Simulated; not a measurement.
# What PBE and PBE0 cost for AlHCl3F

AlHCl3F has 6 atoms, and is taken here as neutral and with spin multiplicity 1. A geometry optimisation at the PBE0-D4/def2-SVP level (91 basis functions) took 24 s, on 2 threads of an Arm Neoverse V1. Every run below took under a minute.

Neighbour distances at the start: Al–Cl 2.07 Å, Al–F 1.68 Å, Cl–H 1.33 Å. No bond of normal length joins AlCl2F and HCl, which come within 2.12 Å. Geometry optimisation, run with an electronic-structure code. Settings: def2-SVP (91 functions). PBE0-D4 took 24 s on 2 threads of an Arm Neoverse V1. Result: energy −1722.46100 hartree, dipole 2.96 D.

Neighbour distances at the start: Al–Cl 2.08 Å, Al–F 1.74 Å, Cl–H 1.32 Å. No bond of normal length joins AlCl2F and HCl, which come within 2.18 Å. Geometry optimisation, computed with an electronic-structure code. Settings: def2-SVP (91 functions). PBE-D4 took 11 s on 2 threads of an Intel Xeon Platinum 8488C (Sapphire Rapids). Result: energy −1722.32007 hartree, dipole 2.27 D.

The PBE0-D4 run was launched with `dft run input.yaml --threads 2 --pin off --max-ram 3072MiB --backend cpu --events-out ev --progress --plain --runs-dir out`.

Times are wall-clock times, each measured once on a shared host, where other jobs can slow it. The times of the program are those of a development build of December 2026. Unless noted, its times include a search for a lower state from other starts. The results hold for the settings shown, and need not be converged.
